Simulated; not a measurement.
# Be2H2F2: results and run times by method

Be2H2F2 has 6 atoms, and is taken here as neutral and with spin multiplicity 3, which need not be its ground state. A run at the PBE0-D4/def2-TZVP level (112 basis functions) needed 2.0 s, on 4 threads of an Arm Neoverse V2. Every run below took under ten seconds.

Neighbour distances: Be–F 1.58 Å, Be–Be 2.22 Å, Be–H 1.34 Å. Single points, run with an electronic-structure code. Settings: def2-TZVP (112 functions); unrestricted; no search from other starts. Each run used 4 threads of an Arm Neoverse V2.
- PBE-D4 (started from an earlier run): 1.1 s; energy −230.14598 hartree
- r²SCAN-D4 (started from an earlier run): 1.9 s; energy −230.30272 hartree
- PBE0-D4: 2.0 s; energy −230.15235 hartree

No ratio to PBE-D4 is drawn for r²SCAN-D4 or PBE0-D4, because of different settings or a start from an earlier run.

The PBE0-D4 run was launched with `dft run in.yaml --threads 4 --pin off --events-out ev --progress --plain --max-ram 3916MiB`.

Times are wall-clock times, each measured once on a shared host, where other jobs can slow it. The times of the program are those of a development build of December 2026. The results hold for the settings shown, and need not be converged.
